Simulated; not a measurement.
# How long does r²SCAN take for Ti2Ni?

The system is a crystal of composition Ti2Ni. A run at the r²SCAN level (3 atoms, 12×12×6 k mesh) needed 13 s, on 1 thread of an Intel Xeon at 2.7 GHz. Every run below took under five minutes.

Starting cell: 3 atoms, space group P-3m1, edges of 2.884, 2.884 and 4.334 Å, angles of 90°, 90° and 120°, 10.41 Å³ per atom. Relaxation of cell and atoms, run with an electronic-structure code. Further output: populations. Settings: plane waves to 420 eV with PAW; an 8×8×5 k mesh; spin-polarised. PBE took 2.0 min on 1 thread of an Intel Xeon at 2.7 GHz. Result: relaxed volume 15.05 Å³/atom, no gap.

Another cell: 3 atoms, space group P-3m1, edges of 2.880, 2.880 and 6.282 Å, angles of 90°, 90° and 120°, 15.04 Å³ per atom. Single point with forces and stress, run with an electronic-structure code. Settings: plane waves to 500 eV with PAW; a 12×12×6 k mesh; no spin polarisation. r²SCAN took 13 s on 1 thread of an Intel Xeon at 2.7 GHz. Result: no gap, pressure −2.4 GPa, largest force 0.182 eV/Å.

The r²SCAN run was launched with `dft run input.yaml --threads 1 --pin off --max-ram 2560MiB --backend cpu --events-out ev --progress --plain --runs-dir out`.

Each time is the wall time of a single run on a shared host, where other jobs can slow it. The program was a development build of December 2026, and later builds may differ in speed. Some runs may not have reached the lowest state. Results belong to these settings; their convergence is not shown here.
